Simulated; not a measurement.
# What PBE and MP2 cost for Ge8Si8H26

Ge8Si8H26 has 42 atoms, and is taken here as neutral and with spin multiplicity 1. A run at the MP2/def2-SVP level (530 basis functions) finished in 12 s, on one NVIDIA H100 GPU and 4 threads of an AMD EPYC 7R13 (Zen 3), building on an earlier run. Every run below took under a minute.

Neighbour distances include: Ge–Ge 2.43 Å, Ge–Si 2.39 Å, Si–Si 2.35 Å, Ge–H 1.54 to 1.55 Å. Single points, run with an electronic-structure code. Settings: no search from other starts; started from an earlier run. Hardware for each run: one NVIDIA H100 GPU and 4 threads of an AMD EPYC 7R13 (Zen 3).

| Method | Basis | Energy (hartree) | Correlation energy (hartree) | HOMO–LUMO gap (eV) | Dipole (D) | Wall time | Notes |
| --- | --- | --- | --- | --- | --- | --- | --- |
| PBE-D4 | def2-TZVP (836 functions) | −18944.22010 | – | 4.47 | 0.06 | 7.5 s | density fitting; also forces |
| r²SCAN-D4 | def2-TZVP (836 functions) | −18947.64470 | – | 4.85 | – | 7.0 s | density fitting |
| BHLYP-D4 | def2-TZVP (836 functions) | −18947.81810 | – | 7.76 | – | 8.5 s | density fitting |
| PBE0-D4 | def2-TZVP (836 functions) | −18944.90536 | – | 6.09 | – | 11 s | density fitting |
| MP2 | def2-SVP (530 functions) | −18929.50359 | −2.64923 | – | – | 12 s | 112 frozen orbitals |

No ratio to PBE-D4/def2-TZVP is drawn for the higher levels, since the runs differ in settings.

Another geometry was used too. Neighbour distances include: Ge–Ge 2.21 to 2.48 Å, Ge–Si 2.38 to 2.59 Å, Si–Si 2.15 to 2.55 Å, Ge–H 1.37 to 1.76 Å. The geometry need not be a minimum. Single point, computed with an electronic-structure code. Settings: cc-pVDZ (490 functions); density fitting. B2PLYP (112 frozen orbitals) took 10 s on one NVIDIA H100 GPU and 4 threads of an AMD EPYC 7R13 (Zen 3). Result: energy −18942.94270 hartree.

The MP2/def2-SVP run was launched with `dft run in.yaml --threads 4 --pin off --events-out ev --progress --plain --max-ram 46080MiB --backend cuda --devices 0, --max-vram 37GiB`.

Times are wall-clock times, each measured once on a host shared with other jobs, which makes it rough. Other jobs may have used the GPU too. The times of the program are those of a development build of December 2026. Unless noted, its times include a search for a lower state from other starts. The results hold for the settings shown, and need not be converged.
